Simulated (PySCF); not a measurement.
CH7NOP2Si2 at 2 levels of theory: results, times and hardware

CH7NOP2Si2 (SMILES NC(=O)[SiH]1P[SiH2]P1) has 14 atoms, and is taken here as neutral and with spin multiplicity 1. An NMR calculation at the B3LYP/pcSseg-1 level (182 basis functions) took 23 s in PySCF, on 1 thread of an Arm Neoverse V1.

Neighbour distances include: Si–P 2.28 to 2.29 Å, Si–C 1.93 Å, C–O 1.22 Å, C–N 1.35 Å. NMR calculations, computed with PySCF 2.14.0 (with in-house routines). Settings: pcSseg-1 (182 functions); density fitting. Hardware for each run: 1 thread of an Arm Neoverse V1.

Method  Mean C shielding (ppm)  Mean H shielding (ppm)  HOMO–LUMO gap (eV)  Wall time  Notes
B3LYP   −1.1                    26.87                   5.48                23 s
PBE0    0.7                     26.35                   5.98                23 s       continuum solvent, acetonitrile

No ratio is drawn from the two times, since the runs differ in settings.

Each time is the wall time of a single run on a host shared with other jobs, which makes it rough. The results hold for the settings shown, and need not be converged.
